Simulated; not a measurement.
# CH5B2N at 6 levels of theory: results, times and hardware

CH5B2N has 9 atoms, and is taken here as neutral and with spin multiplicity 1. A run at the CCSD(T)/def2-TZVPP level (194 basis functions) needed 46 s, on 2 threads of an AMD EPYC 7R13 (Zen 3). Every run below took under a minute.

Neighbour distances include: C–N 1.48 Å, B–N 1.56 Å, B–C 1.48 to 1.73 Å, B–B 1.60 Å. Single points, computed with an electronic-structure code. Settings: def2-TZVPP (194 functions). Hardware for each run: 2 threads of an AMD EPYC 7R13 (Zen 3).

| Method | Energy (hartree) | Correlation energy (hartree) | HOMO–LUMO gap (eV) | Wall time | Notes |
| --- | --- | --- | --- | --- | --- |
| PBE-D4 | −145.35656 | – | – | 1.9 s |  |
| r²SCAN-D4 | −145.46598 | – | – | 3.3 s |  |
| B3LYP-D4 | −145.57600 | – | – | 2.5 s |  |
| PBE0-D4 | −145.37732 | – | 6.15 | 2.5 s |  |
| ωB97M-V | −145.48719 | – | – | 8.0 s |  |
| CCSD(T) | −145.21879 | −0.64478 | – | 46 s | 4 frozen orbitals |

With matching settings and hardware, r²SCAN-D4 took about 1.7 times as long as PBE-D4, ωB97M-V about 4.2 times and CCSD(T) about 24 times.

The CCSD(T) run was launched with `dft run in.yaml --threads 2 --pin off --events-out ev --progress --plain --max-ram 4352MiB`.

Times are wall-clock times, each measured once on a shared host, where other jobs can slow it. The program was a development build of December 2026, and later builds may differ in speed. Unless noted, its times include a search for a lower state from other starts. The results hold for the settings shown, and need not be converged.
